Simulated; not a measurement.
# The cost of calculations on GaSi17N23

The system is a supercell of composition GaSi17N23. A run at the HSE06 level (41 atoms, 1×1×1 shifted k mesh) needed 47 s, on one NVIDIA H100 GPU and 2 threads of an AMD EPYC 7R13 (Zen 3). Every run below took under a minute.

Cell: 41 atoms, edges of 7.625, 7.625 and 8.731 Å, angles of 90°, 90° and 120°, 10.72 Å³ per atom. Single point with forces, populations and analysis of states, computed with an electronic-structure code. Settings: plane waves to 420 eV with PAW; a 1×1×1 shifted k mesh; no spin polarisation; symmetry off. HSE06 took 47 s on one NVIDIA H100 GPU and 2 threads of an AMD EPYC 7R13 (Zen 3). Result: gap 4.74 eV, largest force 0.330 eV/Å.

Starting cell: 41 atoms, edges of 7.625, 7.625 and 8.731 Å, angles of 90°, 90° and 120°, 10.72 Å³ per atom. Its atoms' positions may differ from those above. Relaxation of the atoms, computed with an electronic-structure code. Further output: populations. Settings: plane waves to 420 eV with PAW; a 1×1×1 shifted k mesh; no spin polarisation; symmetry off. PBEsol took 28 s on one NVIDIA H100 GPU and 2 threads of an AMD EPYC 7R13 (Zen 3). Result: gap 2.60 eV.

The HSE06 run was launched with `dft run in.yaml --threads 2 --pin off --max-ram 30400MiB --runs-dir r --events-out ev --progress --plain --backend cuda --devices 0, --max-vram 18GiB`.

Times are wall-clock times, each measured once on a shared host, where other jobs can slow it. Other jobs may have used the GPU too. The times of the program are those of a development build of December 2026. Gaps lie between the cell's highest filled and lowest empty level on the k mesh. The 1×1×1 mesh is coarse, and a denser one would cost more. The results hold for the settings shown, and need not be converged.
